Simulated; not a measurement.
# Timings for Si2H4Cl: PBE, CCSD(T) and more

Si2H4Cl has 7 atoms, and is taken here with a charge of +1 and with spin multiplicity 1. A run at the CCSD(T)/def2-TZVPP level (182 basis functions) finished in 41 s, on 2 threads of an Arm Neoverse N1. Every run below took under a minute.

Neighbour distances: Si–Cl 2.37 Å, Si–Si 2.37 Å, Cl–H 1.29 Å, Si–H 1.48 to 1.55 Å. Single points, run with an electronic-structure code. Settings: def2-TZVPP (182 functions). Each run used 2 threads of an Arm Neoverse N1.
- PBE-D4: 3.1 s; energy −1040.78251 hartree
- r²SCAN-D4: 6.5 s; energy −1041.17614 hartree
- B3LYP-D4: 4.0 s; energy −1041.33605 hartree
- PBE0-D4: 4.5 s; energy −1040.87230 hartree, HOMO–LUMO gap 4.01 eV
- ωB97M-V: 14 s; energy −1041.19439 hartree
- CCSD(T) (15 frozen orbitals): 41 s; energy −1039.88172 hartree, correlation energy −0.48893 hartree

At the same numerical settings on the same kind of machine, r²SCAN-D4 took about 2.1 times as long as PBE-D4, ωB97M-V about 4.4 times and CCSD(T) about 13 times.

The CCSD(T) run was launched with `dft run in.yaml --threads 2 --pin off --events-out ev --progress --plain --max-ram 4352MiB`.

Times are wall-clock times, each measured once on a shared host, where other jobs can slow it. The program was a development build of December 2026, and later builds may differ in speed. Unless noted, its times include a search for a lower state from other starts. The results hold for the settings shown, and need not be converged.
